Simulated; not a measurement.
C4H10Si: results and run times by method

C4H10Si (SMILES CC1CC[SiH2]1) has 15 atoms, and is taken here as neutral and with spin multiplicity 1. A run at the CCSD(T)/def2-SVP level (124 basis functions) needed 20 s, on 2 threads of an Intel Xeon at 2.7 GHz.

Neighbour distances: Si–C 1.90 to 1.91 Å, C–C 1.52 to 1.56 Å, Si–H 1.50 Å, C–H 1.10 to 1.11 Å. Single points, computed with an electronic-structure code. Each one ran with 2 threads of an Intel Xeon at 2.7 GHz.

Method   Basis                       Energy (hartree)  Correlation energy (hartree)  Wall time  Notes
MP2      def2-TZVPP (306 functions)  −447.08926        −0.82031                      14 s       9 frozen orbitals
CCSD(T)  def2-SVP (124 functions)    −446.75945        −0.76219                      20 s       9 frozen orbitals

No cost ratio is given, since the runs differ in settings.

Neighbour distances at the start: Si–C 1.92 to 1.95 Å, C–C 1.51 to 1.57 Å, Si–H 1.46 to 1.48 Å, C–H 0.99 to 1.14 Å. Geometry optimisation, computed with an electronic-structure code. Settings: STO-3G (39 functions); no search from other starts. CAM-B3LYP-D4 took 47 s on 1 thread of an Intel Xeon Platinum 8581C (Emerald Rapids). Result: energy −442.59287 hartree, dipole 0.52 D.

Another geometry was used too. Neighbour distances: Si–C 1.91 to 1.92 Å, C–C 1.52 to 1.55 Å, Si–H 1.46 Å, C–H 1.09 Å. Single point, run with an electronic-structure code. Settings: def2-SVP (124 functions); no search from other starts. r²SCAN-D4 took 3.3 s on 2 threads of an Intel Xeon at 2.7 GHz. Result: energy −447.57531 hartree.

The CCSD(T)/def2-SVP run was launched with:
    dft run input.yaml --threads 2 --pin off --max-ram 4350MiB --events-out events.jsonl --progress --plain --runs-dir runs

Each time is the wall time of a single run on a shared host, where other jobs can slow it. The program was a development build of December 2026, and later builds may differ in speed. Unless noted, its times include a search for a lower state from other starts. The results hold for the settings shown, and need not be converged.
